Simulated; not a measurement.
# How long does CCSD(T) take for BN2H?

BN2H has 4 atoms, and is taken here with a charge of +1 and with spin multiplicity 4, which need not be its ground state. A run at the CCSD(T)/def2-QZVPP level (201 basis functions) took 43 s, on 4 threads of an Arm Neoverse V2. Every run below took under a minute.

Neighbour distances: B–N 1.25 to 1.40 Å, N–H 0.99 Å. Single points, computed with an electronic-structure code.

| Method | Basis | Energy (hartree) | Correlation energy (hartree) | Wall time | Hardware | Notes |
| --- | --- | --- | --- | --- | --- | --- |
| PBE | cc-pVDZ (47 functions) | −134.26927 | – | 3.9 s | 1 thread, Arm Neoverse V2 | unrestricted |
| r²SCAN | cc-pVDZ (47 functions) | −134.36775 | – | 11 s | 1 thread, Arm Neoverse V2 | unrestricted |
| HF | cc-pVDZ (47 functions) | −133.77037 | – | 0.99 s | 1 thread, Arm Neoverse V2 | unrestricted |
| B3LYP | cc-pVDZ (47 functions) | −134.44245 | – | 3.5 s | 1 thread, Arm Neoverse V2 | unrestricted |
| PBE0 | cc-pVDZ (47 functions) | −134.28007 | – | 2.8 s | 1 thread, Arm Neoverse V2 | unrestricted |
| ωB97M-V | cc-pVDZ (47 functions) | −134.39929 | – | 9.0 s | 1 thread, Arm Neoverse V2 | unrestricted |
| B2PLYP | cc-pVDZ (47 functions) | −134.31145 | – | 8.5 s | 1 thread, Arm Neoverse V2 | 3 frozen orbitals; unrestricted |
| MP2 | STO-3G (16 functions) | −132.16854 | −0.08890 | 0.24 s | 1 thread, Arm Neoverse V2 | no frozen orbitals; restricted open-shell; also forces |
| RPA@PBE | cc-pVDZ (47 functions) | −134.24273 | −0.55293 | 5.5 s | 1 thread, Arm Neoverse V2 | 3 frozen orbitals; unrestricted |
| CCSD(T) | cc-pVDZ (47 functions) | −134.08389 | −0.31352 | 6.5 s | 1 thread, Arm Neoverse V2 | 3 frozen orbitals; unrestricted |
| CCSD(T) | def2-TZVPP (107 functions) | −134.19799 | −0.38873 | 6.5 s | 1 × NVIDIA H100 + 2 threads, AMD EPYC 7R13 (Zen 3) | 3 frozen orbitals; unrestricted |
| CCSD(T) | def2-QZVPP (201 functions) | −134.22909 | −0.41401 | 43 s | 4 threads, Arm Neoverse V2 | 3 frozen orbitals; unrestricted |
| CCSDT(Q) | cc-pVDZ (47 functions) | −134.08579 | −0.31542 | 50 s | 1 thread, Arm Neoverse V2 | 3 frozen orbitals; unrestricted |

No ratio to PBE/cc-pVDZ is drawn for the higher levels, because of different hardware or settings or searches for a lower state. CCSDT(Q)/cc-pVDZ lies 1.90 millihartree below CCSD(T)/cc-pVDZ.

The CCSD(T)/def2-QZVPP run was launched with `dft run in.yaml --threads 4 --pin off --events-out ev --progress --plain --max-ram 9574MiB`.

Each time is the wall time of a single run on a shared host, where other jobs can slow it. Other jobs may have used the GPU too. The program was a development build of December 2026, and later builds may differ in speed. Unless noted, its times include a search for a lower state from other starts. Results belong to these settings; their convergence is not shown here.
